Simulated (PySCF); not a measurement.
C5H6F3NSi: results and run times by method

C5H6F3NSi has 16 atoms, and is taken here as neutral and with spin multiplicity 1. A run at the ωB97X-D3(BJ)/ma-def2-SVP level (214 basis functions) needed 18 s in PySCF, on 1 thread of an Arm Neoverse V1. Every run below took under a minute.

Neighbour distances include: Si–F 1.64 to 1.65 Å, Si–N 2.15 Å, C–N 1.34 Å, C–C 1.39 Å. Single points, computed with PySCF 2.14.0 (with in-house routines). Settings: density fitting. Hardware for each run: 1 thread of an Arm Neoverse V1.

Method        Basis                        Energy (hartree)  HOMO–LUMO gap (eV)  Dipole (D)  Wall time
BP86          def2-SV(P) (156 functions)   −837.59362        4.28                7.63        19 s
ωB97X-D3(BJ)  ma-def2-SVP (214 functions)  −837.77202        10.86               8.34        18 s

No cost ratio is given, since the runs differ in settings.

Times are wall-clock times, each measured once on a host shared with other jobs, which makes it rough. Results belong to these settings; their convergence is not shown here.
